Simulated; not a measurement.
What PBE and r²SCAN cost for InAs

The system is a crystal of composition InAs. A run at the r²SCAN level (16 atoms, 6×6×6 k mesh) took 94 s, on 4 threads of an Intel Xeon Platinum 8259CL (Cascade Lake). Every run below took under five minutes.

Cell: 16 atoms, space group Pa-3, edges of 7.566 Å, angles of 90°, 27.07 Å³ per atom. Single points with forces and stress, computed with an electronic-structure code. Settings: no spin polarisation.

Method  Basis        k mesh  Gap (eV)  Pressure (GPa)  Largest force (eV/Å)  Wall time  Hardware                                                 Notes
PBE     PAW, 420 eV  4×4×4   none      −0.1            0.042                 19 s       4 threads, Intel Xeon at 2.5 GHz (Skylake/Cascade Lake)
PBEsol  PAW, 500 eV  6×6×6   none      −2.9            0.106                 86 s       4 threads, Intel Xeon Platinum 8259CL (Cascade Lake)     also Bader charges and fields on a grid
r²SCAN  PAW, 500 eV  6×6×6   none      −2.1            0.158                 94 s       4 threads, Intel Xeon Platinum 8259CL (Cascade Lake)     also Bader charges and fields on a grid

No ratio to PBE is drawn for r²SCAN, since the runs differ in hardware and settings.

The r²SCAN run was launched with:
    dft run input.yaml --threads 4 --pin off --max-ram 8192MiB --backend cpu --events-out ev --progress --plain --runs-dir out

Each time is the wall time of a single run on a host shared with other jobs, which makes it rough. The times of the program are those of a development build of December 2026. The results hold for the settings shown, and need not be converged.
